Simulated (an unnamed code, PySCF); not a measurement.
The cost of calculations on C2H10BrNSi2

C2H10BrNSi2 (SMILES CN(C)[SiH2][SiH2]Br) has 16 atoms, and is taken here as neutral and with spin multiplicity 1. A TDDFT calculation at the PBE0/def2-SVPD level (229 basis functions) finished in PySCF.

Neighbour distances include: Si–Br 2.24 Å, Si–Si 2.30 Å, Si–N 1.72 Å, C–N 1.44 Å. Single points, computed with the unnamed code. Hardware for each run: 4 threads of an Arm Neoverse V1.

Method     Basis                     Energy (hartree)  Wall time  Notes
r²SCAN-D4  def2-SVP (160 functions)  −3289.42720       2.7 s      no search from other starts
HF         STO-3G (61 functions)     −3250.32554       0.28 s

No ratio is drawn from the two times, since the runs differ in settings.

Another geometry was used too. Neighbour distances include: Si–Br 2.23 Å, Si–Si 2.30 Å, Si–N 1.72 Å, C–N 1.44 Å. TDDFT calculation with polarisability, run with PySCF 2.14.0 (with in-house routines). Settings: def2-SVPD (229 functions); density fitting; PBE0 (6 singlets and 2 triplets). Result: lowest singlet excitation 4.52 eV, HOMO–LUMO gap 5.73 eV.

The r²SCAN-D4/def2-SVP run was launched with:
    dft run input.yaml --threads 4 --pin off --max-ram 7830MiB --events-out events.jsonl --progress --plain --runs-dir runs

Each time is the wall time of a single run on a host shared with other jobs, which makes it rough. The times of the unnamed code are those of a development build of December 2026. Unless noted, its times include a search for a lower state from other starts. Results belong to these settings; their convergence is not shown here.
